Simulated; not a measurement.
ZrNbO4: results and run times by method

The system is a crystal of composition ZrNbO4. A run at the r²SCAN level (6 atoms, 6×6×10 k mesh) finished in 14 s, on 1 thread of an Intel Xeon Platinum 8488C (Sapphire Rapids). Every run below took under five minutes.

Cell: 6 atoms, space group Cmmm, edges of 4.898, 4.898 and 3.151 Å, angles of 90°, 90° and 91°, 12.59 Å³ per atom. Single points with forces and stress, run with an electronic-structure code. Settings: a 6×6×10 k mesh; no spin polarisation. Hardware for each run: 1 thread of an Intel Xeon Platinum 8488C (Sapphire Rapids).

Method  Basis        Gap (eV)  Pressure (GPa)  Largest force (eV/Å)  Wall time  Notes
PBE     PAW, 420 eV  none      0.0             0.001                 65 s       also bands on a path, DOS, Bader charges, populations and fields on a grid
r²SCAN  PAW, 500 eV  none      −3.5            0.047                 14 s

No ratio is drawn from the two times, since the runs differ in settings.

The r²SCAN run was launched with:
    dft run input.yaml --threads 1 --pin off --max-ram 2560MiB --backend cpu --events-out ev --progress --plain --runs-dir out

Times are wall-clock times, each measured once on a shared host, where other jobs can slow it. The program was a development build of December 2026, and later builds may differ in speed. Results belong to these settings; their convergence is not shown here.
